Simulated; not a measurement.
# How long does CCSD(T) take for Ga2P2?

Ga2P2 has 4 atoms, and is taken here as neutral and with spin multiplicity 1. A run at the CCSD(T)/def2-TZVPP level (180 basis functions) finished in 51 s, on 4 threads of an Arm Neoverse V2, building on an earlier run. Every run below took under a minute.

Neighbour distances: Ga–P 2.29 to 2.30 Å. Single points, run with an electronic-structure code. Settings: no search from other starts; started from an earlier run. Each one ran with 4 threads of an Arm Neoverse V2.

| Method | Basis | Energy (hartree) | Correlation energy (hartree) | HOMO–LUMO gap (eV) | Dipole (D) | Wall time | Notes |
| --- | --- | --- | --- | --- | --- | --- | --- |
| BLYP-D4 | def2-TZVP (170 functions) | −4532.59269 | – | 0.71 | – | 1.4 s |  |
| PBE-D4 | def2-TZVP (170 functions) | −4531.54852 | – | 0.76 | 2.03 | 1.6 s | also forces |
| r²SCAN-D4 | def2-TZVP (170 functions) | −4532.34678 | – | 0.91 | – | 3.2 s |  |
| HSE06-D4 | def2-TZVP (170 functions) | −4531.64523 | – | 1.55 | – | 2.4 s |  |
| PBE0-D4 | def2-TZVP (170 functions) | −4531.65799 | – | 2.28 | – | 2.3 s |  |
| CCSD(T) | def2-TZVPP (180 functions) | −4528.72169 | −0.79786 | – | – | 51 s | 28 frozen orbitals |

No ratio to PBE-D4/def2-TZVP is drawn for the higher levels, since the runs differ in settings.

The CCSD(T)/def2-TZVPP run was launched with `dft run in.yaml --threads 4 --pin off --events-out ev --progress --plain --max-ram 4787MiB`.

Times are wall-clock times, each measured once on a shared host, where other jobs can slow it. The times of the program are those of a development build of December 2026. Results belong to these settings; their convergence is not shown here.
